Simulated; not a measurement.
How long does CCSD(T) take for CHBTe?

CHBTe has 4 atoms, and is taken here as neutral and with spin multiplicity 1. A run at the CCSD(T)/def2-TZVPP level (126 basis functions) finished in 35 s, on 2 threads of an Arm Neoverse V1. Every run below took under five minutes.

Neighbour distances: C–Te 1.91 Å, B–C 1.37 Å, B–H 1.17 Å. Single points, computed with an electronic-structure code. Settings: def2-TZVPP (126 functions); core potential. Hardware for each run: 2 threads of an Arm Neoverse V1.

Method     Energy (hartree)  Correlation energy (hartree)  HOMO–LUMO gap (eV)  Wall time  Notes
PBE-D4     −331.38260        –                             –                   15 s
r²SCAN-D4  −331.53682        –                             –                   37 s
B3LYP-D4   −331.57746        –                             –                   27 s
PBE0-D4    −331.39853        –                             1.28                26 s
ωB97M-V    −331.41659        –                             –                   1.7 min
CCSD(T)    −330.74195        −0.71754                      –                   35 s       6 frozen orbitals

At the same numerical settings on the same kind of machine, r²SCAN-D4 took about 2.5 times as long as PBE-D4, ωB97M-V about 6.7 times and CCSD(T) about 2.3 times.

The CCSD(T) run was launched with:
    dft run in.yaml --threads 2 --pin off --events-out ev --progress --plain --max-ram 4352MiB

Each time is the wall time of a single run on a host shared with other jobs, which makes it rough. The program was a development build of December 2026, and later builds may differ in speed. Unless noted, its times include a search for a lower state from other starts. The results hold for the settings shown, and need not be converged.
